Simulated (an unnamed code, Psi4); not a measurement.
# What CCSD(T) cost for SnBrCl3

SnBrCl3 (SMILES [Cl][Sn]([Cl])([Cl])[Br]) has 5 atoms, and is taken here as neutral and with spin multiplicity 1. A run at the CCSD(T)/def2-TZVPP level (224 basis functions) needed 55 s in the unnamed code, on 4 threads of an Arm Neoverse V2.

Neighbour distances: Sn–Br 2.43 Å, Sn–Cl 2.29 Å. Single points, computed with the unnamed code. Settings: core potential. Each one ran with 4 threads of an Arm Neoverse V2.

| Method | Basis | Energy (hartree) | Correlation energy (hartree) | HOMO–LUMO gap (eV) | Dipole (D) | Wall time | Notes |
| --- | --- | --- | --- | --- | --- | --- | --- |
| LDA | def2-TZVPP (224 functions) | −4160.94200 | – | 3.68 | – | 1.1 s |  |
| revPBE-D4 | def2-TZVPP (224 functions) | −4168.87097 | – | 3.89 | – | 1.7 s |  |
| B97M-V | def2-TZVPP (224 functions) | −4168.47272 | – | 4.57 | – | 7.0 s |  |
| r²SCAN-D4 | def2-TZVPP (224 functions) | −4169.26899 | – | 4.35 | 0.49 | 4.7 s | also forces |
| HSE06-D4 | def2-TZVPP (224 functions) | −4168.53218 | – | 5.27 | – | 4.0 s |  |
| LC-ωPBE | def2-TZVPP (224 functions) | −4168.58415 | – | 11.01 | – | 2.4 s |  |
| PBE0-D4 | def2-TZVPP (224 functions) | −4168.55208 | – | 6.04 | – | 4.0 s |  |
| PBE-QIDH | def2-TZVPP (224 functions) | −4167.79138 | – | – | – | 6.0 s | 28 frozen orbitals |
| MP2 | def2-QZVPP (381 functions) | −4166.32879 | −1.73375 | – | – | 15 s | 28 frozen orbitals |
| RPA@PBE | def2-TZVPP (224 functions) | −4166.16320 | −1.73459 | – | – | 4.6 s | 28 frozen orbitals |
| CCSD(T) | def2-TZVPP (224 functions) | −4165.72933 | −1.22535 | – | – | 55 s | 28 frozen orbitals |

At the same numerical settings on the same kind of machine, PBE-QIDH/def2-TZVPP took about 5.7 times as long as LDA/def2-TZVPP, RPA@PBE/def2-TZVPP about 4.3 times and CCSD(T)/def2-TZVPP about 52 times. No ratio to LDA/def2-TZVPP is drawn for r²SCAN-D4/def2-TZVPP or MP2/def2-QZVPP, since the runs differ in settings.

Neighbour distances: Sn–Br 2.43 Å, Sn–Cl 2.29 Å. Single points, computed with Psi4 1.11. Settings: density fitting; core potential. Hardware for each run: 2 threads of an Intel Xeon at 2.5 GHz (Skylake/Cascade Lake).

| Method | Basis | Energy (hartree) | Correlation energy (hartree) | HOMO–LUMO gap (eV) | Dipole (D) | Notes |
| --- | --- | --- | --- | --- | --- | --- |
| PBE-D4 | def2-TZVPP (224 functions) | −4168.34425 | – | 3.84 | 0.49 |  |
| r²SCAN-D4 | def2-TZVPP (224 functions) | −4169.26911 | – | 4.35 | 0.49 |  |
| B3LYP-D4 | def2-TZVPP (224 functions) | −4169.43967 | – | 5.47 | 0.50 |  |
| MP2 | def2-QZVPP (381 functions) | −4166.32800 | −1.73321 | – | – | 28 frozen orbitals; density fitting for correlation |

No ratio to PBE-D4/def2-TZVPP is drawn for r²SCAN-D4/def2-TZVPP, B3LYP-D4/def2-TZVPP or MP2/def2-QZVPP, since the runs differ in settings.

The CCSD(T)/def2-TZVPP run was launched with `dft run in.yaml --threads 4 --pin off --events-out ev --progress --plain --max-ram 10444MiB`.

Each time is the wall time of a single run on a host shared with other jobs, which makes it rough. The times of the unnamed code are those of a development build of December 2026. Unless noted, its times include a search for a lower state from other starts. The results hold for the settings shown, and need not be converged.
